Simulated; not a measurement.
How long does CCSD(T) take for CH2BrFOTe?

CH2BrFOTe (SMILES OC(F)(Br)[TeH]) has 7 atoms, and is taken here as neutral and with spin multiplicity 1. A run at the CCSD(T)/def2-TZVPP level (219 basis functions) finished in 4.7 min, on 4 threads of an Arm Neoverse V1. Every run below took under five minutes.

Neighbour distances include: C–Te 2.19 Å, C–Br 1.94 Å, C–F 1.36 Å, C–O 1.36 Å. Single points, run with an electronic-structure code. Settings: core potential. Hardware for each run: 4 threads of an Arm Neoverse V1.

Method        Basis                       Energy (hartree)  Correlation energy (hartree)  HOMO–LUMO gap (eV)  Dipole (D)  Wall time  Notes
BLYP-D4       def2-TZVPP (219 functions)  −3056.58580       –                             3.05                –           2.1 s
revPBE-D4     def2-TZVPP (219 functions)  −3056.40585       –                             3.15                –           2.0 s
B97M-V        def2-TZVPP (219 functions)  −3056.09503       –                             3.55                –           9.0 s
r²SCAN-D4     def2-TZVPP (219 functions)  −3056.62280       –                             3.49                2.02        4.6 s      also forces
CAM-B3LYP-D4  def2-TZVPP (219 functions)  −3056.68815       –                             7.30                –           3.9 s
HSE06-D4      def2-TZVPP (219 functions)  −3056.12178       –                             4.26                –           3.8 s
PBE0-D4       def2-TZVPP (219 functions)  −3056.12838       –                             5.02                –           3.3 s
PBE-QIDH      def2-TZVPP (219 functions)  −3055.61878       –                             –                   –           7.0 s      16 frozen orbitals
MP2           def2-QZVPP (402 functions)  −3054.79949       −1.93166                      –                   –           22 s       16 frozen orbitals
RPA@PBE       def2-TZVPP (219 functions)  −3054.72817       −1.99210                      –                   –           6.0 s      16 frozen orbitals
CCSD(T)       def2-TZVPP (219 functions)  −3054.23782       −1.43073                      –                   –           4.7 min    16 frozen orbitals

At the same numerical settings on the same kind of machine, PBE-QIDH/def2-TZVPP took about 3.3 times as long as BLYP-D4/def2-TZVPP, RPA@PBE/def2-TZVPP about 2.9 times and CCSD(T)/def2-TZVPP about 130 times. No ratio to BLYP-D4/def2-TZVPP is drawn for r²SCAN-D4/def2-TZVPP or MP2/def2-QZVPP, since the runs differ in settings.

Neighbour distances at the start include: C–Te 2.25 Å, C–Br 1.97 Å, C–F 1.37 Å, C–O 1.36 Å. Geometry optimisations, run with an electronic-structure code. Settings: core potential.

Method     Basis                      Energy (hartree)  Dipole (D)  Wall time  Hardware
PBE-D4     def2-SVP (110 functions)   −3055.44392       1.93        43 s       1 thread, Arm Neoverse V2
r²SCAN-D4  def2-SVP (110 functions)   −3056.04157       2.01        2.4 min    1 thread, Arm Neoverse V2
PBE0-D4    def2-TZVP (203 functions)  −3056.12649       2.07        63 s       4 threads, Arm Neoverse V1

No ratio to PBE-D4/def2-SVP is drawn for r²SCAN-D4/def2-SVP or PBE0-D4/def2-TZVP, because of different hardware or settings or possibly different numbers of steps.

The CCSD(T)/def2-TZVPP run was launched with:
    dft run in.yaml --threads 4 --pin off --events-out ev --progress --plain --max-ram 10444MiB

Times are wall-clock times, each measured once on a host shared with other jobs, which makes it rough. The times of the program are those of a development build of December 2026. Unless noted, its times include a search for a lower state from other starts. Results belong to these settings; their convergence is not shown here.
